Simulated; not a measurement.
# Timings for CH2B2: PBE, CCSD(T) and more

CH2B2 has 5 atoms, and is taken here as neutral and with spin multiplicity 1. A run at the CCSD(T)/def2-TZVPP level (121 basis functions) needed 6.5 s, on 2 threads of an Intel Xeon at 2.5 GHz.

Neighbour distances: B–C 1.35 Å, B–H 1.17 Å. Single points, run with an electronic-structure code. Settings: def2-TZVPP (121 functions). Each one ran with 2 threads of an Intel Xeon at 2.5 GHz.

| Method | Energy (hartree) | Correlation energy (hartree) | HOMO–LUMO gap (eV) | Wall time | Notes |
| --- | --- | --- | --- | --- | --- |
| PBE-D4 | −88.80405 | – | – | 1.4 s |  |
| r²SCAN-D4 | −88.87977 | – | – | 2.0 s |  |
| B3LYP-D4 | −88.96109 | – | – | 1.7 s |  |
| PBE0-D4 | −88.81409 | – | 5.72 | 1.7 s |  |
| ωB97M-V | −88.89751 | – | – | 3.9 s |  |
| CCSD(T) | −88.71045 | −0.37244 | – | 6.5 s | 3 frozen orbitals |

With matching settings and hardware, r²SCAN-D4 took about 1.5 times as long as PBE-D4, ωB97M-V about 2.9 times and CCSD(T) about 4.8 times.

The CCSD(T) run was launched with `dft run in.yaml --threads 2 --pin off --events-out ev --progress --plain --max-ram 4352MiB`.

Times are wall-clock times, each measured once on a shared host, where other jobs can slow it. The program was a development build of December 2026, and later builds may differ in speed. Unless noted, its times include a search for a lower state from other starts. The results hold for the settings shown, and need not be converged.
